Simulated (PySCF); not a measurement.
C5H14BO2 at 2 levels of theory: results, times and hardware

C5H14BO2 (SMILES CCCC[B-](C)(O)O) has 22 atoms, and is taken here with a charge of −1 and with spin multiplicity 1. A run at the ωB97X-D3(BJ)/ma-def2-SVP level (214 basis functions) took 25 s in PySCF, on 1 thread of an Intel Xeon 6975P-C (Granite Rapids). Every run below took under a minute.

Neighbour distances include: B–O 1.48 to 1.51 Å, C–C 1.52 to 1.53 Å, B–C 1.65 to 1.66 Å, O–H 0.96 Å. Single points, run with PySCF 2.14.0 (with in-house routines). Settings: density fitting. Each run used 1 thread of an Intel Xeon 6975P-C (Granite Rapids).

Method        Basis                        Energy (hartree)  HOMO–LUMO gap (eV)  Wall time
M06-2X        def2-SVP (182 functions)     −373.91833        8.20                28 s
ωB97X-D3(BJ)  ma-def2-SVP (214 functions)  −374.30706        8.09                25 s

No ratio is drawn from the two times, since the runs differ in settings.

Each time is the wall time of a single run on a shared host, where other jobs can slow it. Results belong to these settings; their convergence is not shown here.
